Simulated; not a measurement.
The cost of calculations on FeP2

The system is a crystal of composition FeP2. A run at the r²SCAN level (3 atoms, 12×12×8 k mesh) took 20 s, on 2 threads of an Arm Neoverse V2. Every run below took under a minute.

Cell: 3 atoms, space group P-3m1, edges of 3.008, 3.008 and 4.790 Å, angles of 90°, 90° and 120°, 12.51 Å³ per atom. Single points with forces and stress, computed with an electronic-structure code. Settings: a 12×12×8 k mesh. Hardware for each run: 2 threads of an Arm Neoverse V2.

Method  Basis        Gap (eV)  Pressure (GPa)  Largest force (eV/Å)  Net moment (μB)  Wall time  Notes
PBE     PAW, 420 eV  none      −2.9            0.210                 –                2.0 s      no spin polarisation
r²SCAN  PAW, 500 eV  none      0.8             0.150                 1.58             20 s       spin-polarised; also populations and fields on a grid

No cost ratio is given, since the runs differ in settings.

The r²SCAN run was launched with:
    dft run input.yaml --threads 2 --pin off --max-ram 2662MiB --backend cpu --events-out ev --progress --plain --runs-dir out

Each time is the wall time of a single run on a shared host, where other jobs can slow it. The program was a development build of December 2026, and later builds may differ in speed. With spin, its times can include a search for a lower state. Results belong to these settings; their convergence is not shown here.
